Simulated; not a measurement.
# Timings for C2H2Br2: PBE, CCSD(T) and more

C2H2Br2 has 6 atoms, and is taken here with a charge of +1 and with spin multiplicity 2. A run at the CCSD(T)/def2-TZVPP level (186 basis functions) finished in 12 s, on one NVIDIA H100 GPU and 2 threads of an AMD EPYC 7R13 (Zen 3). Every run below took under a minute.

Neighbour distances: C–Br 1.86 Å, C–C 1.32 Å, C–H 1.08 Å. Single points, run with an electronic-structure code. Settings: unrestricted.

| Method | Basis | Energy (hartree) | Correlation energy (hartree) | Wall time | Hardware | Notes |
| --- | --- | --- | --- | --- | --- | --- |
| PBE-D4 | def2-TZVPP (186 functions) | −5224.52744 | – | 8.0 s | 2 threads, AMD EPYC 7R13 (Zen 3) |  |
| r²SCAN-D4 | def2-TZVPP (186 functions) | −5225.31314 | – | 14 s | 2 threads, AMD EPYC 7R13 (Zen 3) |  |
| B3LYP-D4 | def2-TZVPP (186 functions) | −5225.45254 | – | 11 s | 2 threads, AMD EPYC 7R13 (Zen 3) |  |
| PBE0-D4 | def2-TZVPP (186 functions) | −5224.69954 | – | 8.5 s | 2 threads, AMD EPYC 7R13 (Zen 3) |  |
| ωB97M-V | def2-TZVPP (186 functions) | −5225.05918 | – | 24 s | 2 threads, AMD EPYC 7R13 (Zen 3) |  |
| B2PLYP | def2-TZVPP (186 functions) | −5224.54828 | – | 13 s | 2 threads, AMD EPYC 7R13 (Zen 3) | 20 frozen orbitals |
| MP2 | def2-QZVPP (352 functions) | −5222.99731 | −1.49106 | 12 s | 1 × NVIDIA H100 + 2 threads, AMD EPYC 7R13 (Zen 3) | 20 frozen orbitals |
| CCSD(T) | def2-TZVPP (186 functions) | −5222.30640 | −0.90252 | 12 s | 1 × NVIDIA H100 + 2 threads, AMD EPYC 7R13 (Zen 3) | 20 frozen orbitals |

No ratio to PBE-D4/def2-TZVPP is drawn for the higher levels, because of different hardware or settings or searches for a lower state.

The CCSD(T)/def2-TZVPP run was launched with `dft run in.yaml --threads 2 --pin off --events-out ev --progress --plain --max-ram 22528MiB --backend cuda --devices 0, --max-vram 18GiB`.

Each time is the wall time of a single run on a host shared with other jobs, which makes it rough. Other jobs may have used the GPU too. The times of the program are those of a development build of December 2026. Unless noted, its times include a search for a lower state from other starts. The results hold for the settings shown, and need not be converged.
